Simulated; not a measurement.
# SiPH5SO: results and run times by method

SiPH5SO (SMILES O[SiH2]PS) has 9 atoms, and is taken here as neutral and with spin multiplicity 1. A run at the CCSD(T)/def2-TZVPP level (227 basis functions) took 65 s, on 2 threads of an Intel Xeon at 2.6 GHz.

Neighbour distances include: P–S 2.13 Å, Si–P 2.26 Å, Si–O 1.65 Å, S–H 1.34 Å. Single points, run with an electronic-structure code. Each one ran with 2 threads of an Intel Xeon at 2.6 GHz.

| Method | Basis | Energy (hartree) | Correlation energy (hartree) | HOMO–LUMO gap (eV) | Dipole (D) | Wall time | Notes |
| --- | --- | --- | --- | --- | --- | --- | --- |
| BLYP-D4 | def2-TZVPP (227 functions) | −1107.39062 | – | 4.21 | – | 2.4 s |  |
| revPBE-D4 | def2-TZVPP (227 functions) | −1107.19890 | – | 4.26 | – | 2.3 s |  |
| B97M-V | def2-TZVPP (227 functions) | −1107.11461 | – | 4.80 | – | 10 s |  |
| r²SCAN-D4 | def2-TZVPP (227 functions) | −1107.28506 | – | 4.70 | 0.99 | 5.5 s | also forces |
| BHLYP-D4 | def2-TZVPP (227 functions) | −1107.36809 | – | 8.24 | – | 3.7 s |  |
| HSE06-D4 | def2-TZVPP (227 functions) | −1106.91009 | – | 5.48 | – | 4.0 s |  |
| PBE0-D4 | def2-TZVPP (227 functions) | −1106.93502 | – | 6.26 | – | 3.6 s |  |
| PBE-QIDH | def2-TZVPP (227 functions) | −1106.66131 | – | – | – | 6.5 s | 16 frozen orbitals |
| MP2 | def2-QZVPP (417 functions) | −1105.90076 | −0.75599 | – | – | 21 s | 16 frozen orbitals |
| RPA@PBE | def2-TZVPP (227 functions) | −1106.24105 | −1.18988 | – | – | 4.9 s | 16 frozen orbitals |
| CCSD(T) | def2-TZVPP (227 functions) | −1105.89094 | −0.78042 | – | – | 65 s | 16 frozen orbitals |

On like hardware and at like settings, PBE-QIDH/def2-TZVPP took about 2.8 times as long as BLYP-D4/def2-TZVPP, RPA@PBE/def2-TZVPP about 2.1 times and CCSD(T)/def2-TZVPP about 28 times. No ratio to BLYP-D4/def2-TZVPP is drawn for r²SCAN-D4/def2-TZVPP or MP2/def2-QZVPP, since the runs differ in settings.

The CCSD(T)/def2-TZVPP run was launched with `dft run in.yaml --threads 2 --pin off --events-out ev --progress --plain --max-ram 4352MiB`.

Each time is the wall time of a single run on a shared host, where other jobs can slow it. The times of the program are those of a development build of December 2026. Unless noted, its times include a search for a lower state from other starts. Results belong to these settings; their convergence is not shown here.
